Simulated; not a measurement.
# What PBE and PBE0 cost for CH9BN2O

CH9BN2O has 14 atoms, and is taken here as neutral and with spin multiplicity 1. A geometry optimisation at the PBE0/def2-SVP level (115 basis functions) finished in 26 s, on 4 threads of an Arm Neoverse V2. Every run below took under a minute.

Neighbour distances at the start include: B–N 1.41 to 1.50 Å, B–C 1.58 Å, O–H 0.96 to 0.98 Å, N–H 1.01 Å. No bond of normal length joins CH7BN2 and H2O, which come within 2.25 Å. Geometry optimisation, run with an electronic-structure code. Settings: def2-SVP (115 functions). PBE0 took 26 s on 4 threads of an Arm Neoverse V2. Result: energy −252.71848 hartree, dipole 2.37 D.

Neighbour distances at the start include: B–N 1.42 to 1.44 Å, B–C 1.60 Å, O–H 0.98 to 0.99 Å, N–H 1.02 Å. No bond of normal length joins CH7BN2 and H2O, which come within 1.98 Å. Geometry optimisation, computed with an electronic-structure code. Settings: def2-SVP (115 functions). PBE-D4 took 45 s on 4 threads of an Arm Neoverse V1. Result: energy −252.69642 hartree, dipole 2.16 D.

The PBE0 run was launched with `dft run input.yaml --threads 4 --pin off --max-ram 5120MiB --backend cpu --events-out ev --progress --plain --runs-dir out`.

Each time is the wall time of a single run on a shared host, where other jobs can slow it. The times of the program are those of a development build of December 2026. Unless noted, its times include a search for a lower state from other starts. The results hold for the settings shown, and need not be converged.
